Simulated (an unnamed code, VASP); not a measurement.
# SeI2: PBEsol and r²SCAN

The system is a crystal of composition SeI2. A relaxation of cell and atoms at the r²SCAN+rVV10 level (3 atoms, 8×8×8 k mesh) finished in 96 s in the unnamed code, on 2 threads of an AMD EPYC 7R13 (Zen 3).

Starting cell: 3 atoms, space group R3m, edges of 7.140 Å, angles of 31.7°, 29.82 Å³ per atom. Relaxation of cell and atoms, run with the unnamed code. Settings: plane waves to 500 eV with PAW; an 8×8×8 k mesh; no spin polarisation. r²SCAN+rVV10 took 96 s on 2 threads of an AMD EPYC 7R13 (Zen 3). Result: relaxed volume 31.07 Å³/atom, no gap.

The cell is the same as at the start above. Single point with forces and stress, computed with VASP 6.6.1. Settings: plane waves to 500 eV with PAW (I, Se); a 6×6×6 k mesh; no spin polarisation; PBEsol. Result: no gap, pressure 0.0 GPa, largest force 0.006 eV/Å.

The r²SCAN+rVV10 run was launched with `dft run input.yaml --threads 2 --pin off --max-ram 29491MiB --backend cpu --events-out ev --progress --plain --runs-dir out`.

Each time is the wall time of a single run on a host shared with other jobs, which makes it rough. The times of the unnamed code are those of a development build of December 2026. Results belong to these settings; their convergence is not shown here.
